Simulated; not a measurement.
# What HF and r²SCAN cost for C3H6KNa

C3H6KNa has 11 atoms, and is taken here as neutral and with spin multiplicity 1. A run at the r²SCAN-D4/def2-SVP level (111 basis functions) finished in 3.3 s, on 2 threads of an Arm Neoverse V1. Every run below took under ten seconds.

Neighbour distances: K–Na 3.06 Å, C–C 1.33 to 1.49 Å, C–H 1.08 to 1.09 Å. No bond of normal length joins C3H6 and KNa, which come within 3.78 Å. Single points, run with an electronic-structure code. Each one ran with 2 threads of an Arm Neoverse V1.

| Method | Basis | Energy (hartree) | Wall time | Notes |
| --- | --- | --- | --- | --- |
| r²SCAN-D4 | def2-SVP (111 functions) | −879.73197 | 3.3 s | no search from other starts |
| HF | STO-3G (43 functions) | −868.54282 | 0.18 s |  |

No ratio is drawn from the two times, since the runs differ in settings.

The r²SCAN-D4/def2-SVP run was launched with `dft run input.yaml --threads 2 --pin off --max-ram 4350MiB --events-out events.jsonl --progress --plain --runs-dir runs`.

Times are wall-clock times, each measured once on a shared host, where other jobs can slow it. The times of the program are those of a development build of December 2026. Unless noted, its times include a search for a lower state from other starts. Results belong to these settings; their convergence is not shown here.
